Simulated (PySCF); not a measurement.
C5H14BN: results and run times by method

C5H14BN (SMILES [BH3-][NH+](C)C1CCC1) has 21 atoms, and is taken here as neutral and with spin multiplicity 1. An NMR calculation at the PBE0/pcSseg-1 level (189 basis functions) finished in 30 s in PySCF, on 1 thread of an Arm Neoverse V2. Every run below took under a minute.

Neighbour distances include: C–N 1.47 Å, B–N 1.63 Å, C–C 1.53 to 1.54 Å, N–H 1.02 Å. NMR calculations, run with PySCF 2.14.0 (with in-house routines). Settings: pcSseg-1 (189 functions); density fitting. Hardware for each run: 1 thread of an Arm Neoverse V2.

Method   Mean C shielding (ppm)  Mean H shielding (ppm)  HOMO–LUMO gap (eV)  Wall time  Notes
PBE0     149.3                   29.30                   8.35                30 s       also field gradients
ωB97X-D  149.6                   29.45                   12.10               37 s

No ratio is drawn from the two times, since the runs differ in settings.

Times are wall-clock times, each measured once on a shared host, where other jobs can slow it. Results belong to these settings; their convergence is not shown here.
